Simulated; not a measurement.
# C37H20N4ORu at 3 levels of theory: results, times and hardware

C37H20N4ORu has 63 atoms, and is taken here with a charge of −1 and with spin multiplicity 2. A run at the PBE0-D4/def2-SVP level (719 basis functions) finished in 52 s, on one NVIDIA H100 GPU and 5 threads of an AMD EPYC 7R13 (Zen 3). Every run below took under a minute.

Neighbour distances include: Ru–N 2.07 Å, Ru–C 1.77 Å, C–O 1.17 Å, C–N 1.38 Å. Single points, computed with an electronic-structure code. Settings: def2-SVP (719 functions); unrestricted; no search from other starts; density fitting; core potential. Each one ran with one NVIDIA H100 GPU and 5 threads of an AMD EPYC 7R13 (Zen 3).

| Method | Energy (hartree) | Wall time | Notes |
| --- | --- | --- | --- |
| PBE-D4 | −1808.29265 | 23 s | started from an earlier run |
| r²SCAN-D4 | −1809.33243 | 37 s | started from an earlier run |
| PBE0-D4 | −1808.31060 | 52 s |  |

No ratio to PBE-D4 is drawn for r²SCAN-D4 or PBE0-D4, because of different settings or a start from an earlier run. The highest filled level lies above zero in at least one run, where the extra charge is then held only by the finite basis.

The PBE0-D4 run was launched with `dft run in.yaml --threads 5 --pin off --events-out ev --progress --plain --max-ram 66560MiB --backend cuda --devices 0, --max-vram 37GiB`.

Each time is the wall time of a single run on a shared host, where other jobs can slow it. Other jobs may have used the GPU too. The times of the program are those of a development build of December 2026. The results hold for the settings shown, and need not be converged.
